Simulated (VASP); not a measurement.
# Ca2MgN2 at 2 levels of theory: results, times and hardware

The system is a crystal of composition Ca2MgN2. A run at the r²SCAN level (20 atoms, 5×4×5 k mesh) finished in 86 min in VASP, with 1 MPI rank on an Intel Xeon.

Cell: 20 atoms, space group P2_1/c, edges of 6.368, 8.240 and 6.235 Å, angles of 90°, 98.3° and 90°, 16.19 Å³ per atom. Single points with forces, stress and field gradients, computed with VASP 6.6.1. Settings: a 5×4×5 k mesh; no spin polarisation. Each one ran with 1 MPI rank on an Intel Xeon.

| Method | Basis | Gap (eV) | Pressure (GPa) | Largest force (eV/Å) | Wall time |
| --- | --- | --- | --- | --- | --- |
| PBE | PAW (Ca_sv, Mg, N), 520 eV | 1.33 | 0.0 | 0.014 | 31 min |
| r²SCAN | PAW (Ca_sv, Mg, N), 580 eV | 1.76 | −1.5 | 0.144 | 86 min |

No cost ratio is given, since the runs differ in settings. The time of r²SCAN includes a first step with PBE, which took 25 min.

Each step of the r²SCAN run was launched with `mpirun -np 1 vasp_std > vasp.out`.

Times are wall-clock times, each measured once on a shared host, where other jobs can slow it. Gaps are read on the k mesh, which can miss the band edges. The results hold for the settings shown, and need not be converged.
